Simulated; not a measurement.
# C6H6OS: results and run times by method

C6H6OS (SMILES O=C1C=CC(=S)CC1) has 14 atoms, and is taken here as neutral and with spin multiplicity 1. A run at the CCSD(T)/def2-SVP level (146 basis functions) finished in 1.8 min, on 2 threads of an Intel Xeon at 2.5 GHz (Skylake/Cascade Lake). Every run below took under five minutes.

Neighbour distances: C–S 1.65 Å, C–O 1.23 Å, C–C 1.37 to 1.54 Å, C–H 1.10 to 1.12 Å. Single points, run with an electronic-structure code. Each one ran with 2 threads of an Intel Xeon at 2.5 GHz (Skylake/Cascade Lake).

| Method | Basis | Energy (hartree) | Correlation energy (hartree) | Wall time | Notes |
| --- | --- | --- | --- | --- | --- |
| MP2 | def2-TZVPP (343 functions) | −704.53984 | −1.35126 | 66 s | 12 frozen orbitals |
| CCSD(T) | def2-SVP (146 functions) | −703.90729 | −1.20040 | 1.8 min | 12 frozen orbitals |

No cost ratio is given, since the runs differ in settings.

Another geometry was used too. Neighbour distances: C–S 1.64 Å, C–O 1.21 Å, C–C 1.35 to 1.53 Å, C–H 1.08 to 1.10 Å. Single point, run with an electronic-structure code. Settings: def2-SVP (146 functions); no search from other starts. r²SCAN-D4 took 6.9 s on 2 threads of an Intel Xeon at 2.5 GHz (Skylake/Cascade Lake). Result: energy −705.08899 hartree, HOMO–LUMO gap 1.56 eV.

The CCSD(T)/def2-SVP run was launched with `dft run input.yaml --threads 2 --pin off --max-ram 5220MiB --events-out events.jsonl --progress --plain --runs-dir runs`.

Times are wall-clock times, each measured once on a host shared with other jobs, which makes it rough. The program was a development build of December 2026, and later builds may differ in speed. Unless noted, its times include a search for a lower state from other starts. The results hold for the settings shown, and need not be converged.
